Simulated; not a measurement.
# CGeP: results and run times by method

CGeP has 3 atoms, and is taken here as neutral and with spin multiplicity 4, which need not be its ground state. A run at the CCSDT(Q)/cc-pVDZ level (59 basis functions) took 64 s, on 1 thread of an Arm Neoverse V1.

Neighbour distances: Ge–C 1.86 Å, C–P 1.57 Å. Single points, computed with an electronic-structure code. Settings: unrestricted.

| Method | Basis | Energy (hartree) | Correlation energy (hartree) | Wall time | Hardware | Notes |
| --- | --- | --- | --- | --- | --- | --- |
| PBE | cc-pVDZ (59 functions) | −2455.74573 | – | 4.4 s | 1 thread, Arm Neoverse V1 |  |
| r²SCAN | cc-pVDZ (59 functions) | −2456.20381 | – | 20 s | 1 thread, Arm Neoverse V1 |  |
| HF | cc-pVDZ (59 functions) | −2453.81523 | – | 3.4 s | 1 thread, Arm Neoverse V1 |  |
| B3LYP | cc-pVDZ (59 functions) | −2456.31563 | – | 8.0 s | 1 thread, Arm Neoverse V1 |  |
| PBE0 | cc-pVDZ (59 functions) | −2455.81785 | – | 3.7 s | 1 thread, Arm Neoverse V1 |  |
| ωB97M-V | cc-pVDZ (59 functions) | −2456.10687 | – | 15 s | 1 thread, Arm Neoverse V1 |  |
| B2PLYP | cc-pVDZ (59 functions) | −2455.66096 | – | 12 s | 1 thread, Arm Neoverse V1 | 20 frozen orbitals |
| RPA@PBE | cc-pVDZ (59 functions) | −2454.23366 | −0.49332 | 8.5 s | 1 thread, Arm Neoverse V1 | 20 frozen orbitals |
| CCSD(T) | cc-pVDZ (59 functions) | −2454.11991 | −0.30469 | 18 s | 1 thread, Arm Neoverse V1 | 20 frozen orbitals |
| CCSD(T) | cc-pVTZ (107 functions) | −2454.27691 | −0.36839 | 10 s | 1 × NVIDIA H100 + 2 threads, AMD EPYC 7R13 (Zen 3) | 20 frozen orbitals; also forces |
| CCSDT(Q) | cc-pVDZ (59 functions) | −2454.12542 | −0.31019 | 64 s | 1 thread, Arm Neoverse V1 | 20 frozen orbitals |

No ratio to PBE/cc-pVDZ is drawn for the higher levels, because of different hardware or settings or searches for a lower state. ⟨S²⟩ of the unrestricted determinant reaches 4.35, against 3.75 for a pure spin state. CCSDT(Q)/cc-pVDZ lies 5.51 millihartree below CCSD(T)/cc-pVDZ. The T1 diagnostic reaches 0.084, so coupled cluster is less dependable here than usual.

Another geometry was used too. Neighbour distances: Ge–C 1.84 Å, C–P 1.72 Å. Single points, computed with an electronic-structure code. Each run used 1 thread of an AMD EPYC 9R45 (Zen 5).

| Method | Basis | Energy (hartree) | Correlation energy (hartree) | Wall time | Notes |
| --- | --- | --- | --- | --- | --- |
| PBE | cc-pVDZ (59 functions) | −2455.75161 | – | 3.4 s | unrestricted |
| MP2 | def2-SVP (64 functions) | −2453.67740 | −0.23389 | 2.5 s | 20 frozen orbitals; unrestricted |
| SC-NEVPT2(7,5) | cc-pVDZ (59 functions) | −2454.06066 | – | 20 s | frozen core; restricted open-shell; also forces |

No ratio to PBE/cc-pVDZ is drawn for MP2/def2-SVP or SC-NEVPT2(7,5)/cc-pVDZ, since the runs differ in settings. ⟨S²⟩ of the unrestricted determinant reaches 4.01, against 3.75 for a pure spin state.

The CCSDT(Q)/cc-pVDZ run was launched with `dft run in.yaml --threads 1 --pin off --events-out ev --progress --plain --max-ram 2393MiB`.

Times are wall-clock times, each measured once on a shared host, where other jobs can slow it. Other jobs may have used the GPU too. The times of the program are those of a development build of December 2026. Unless noted, its times include a search for a lower state from other starts. The results hold for the settings shown, and need not be converged.
